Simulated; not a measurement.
# The cost of calculations on C4H12F2N2Ti

C4H12F2N2Ti has 21 atoms, and is taken here with a charge of −1 and with spin multiplicity 2. A run at the B2PLYP/def2-TZVP level (365 basis functions) took 43 s, on 4 threads of an Intel Xeon 6975P-C (Granite Rapids), building on an earlier run. Every run below took under five minutes.

Neighbour distances include: Ti–F 1.78 Å, Ti–N 1.88 Å, Ti–C 2.79 to 2.92 Å, C–N 1.44 to 1.45 Å. Single points, run with an electronic-structure code. Settings: def2-TZVP (365 functions); unrestricted; no search from other starts. Each one ran with 4 threads of an Intel Xeon 6975P-C (Granite Rapids).

| Method | Energy (hartree) | Wall time | Notes |
| --- | --- | --- | --- |
| PBE-D4 | −1317.94715 | 28 s | started from an earlier run |
| PBE0-D4 | −1317.98646 | 2.2 min |  |
| B2PLYP | −1318.15114 | 43 s | 13 frozen orbitals; started from an earlier run |

No ratio to PBE-D4 is drawn for PBE0-D4 or B2PLYP, because of different settings or a start from an earlier run. The highest filled level lies above zero in at least one run, where the extra charge is then held only by the finite basis.

The B2PLYP run was launched with `dft run in.yaml --threads 4 --pin off --events-out ev --progress --plain --max-ram 6963MiB`.

Times are wall-clock times, each measured once on a shared host, where other jobs can slow it. The program was a development build of December 2026, and later builds may differ in speed. The results hold for the settings shown, and need not be converged.
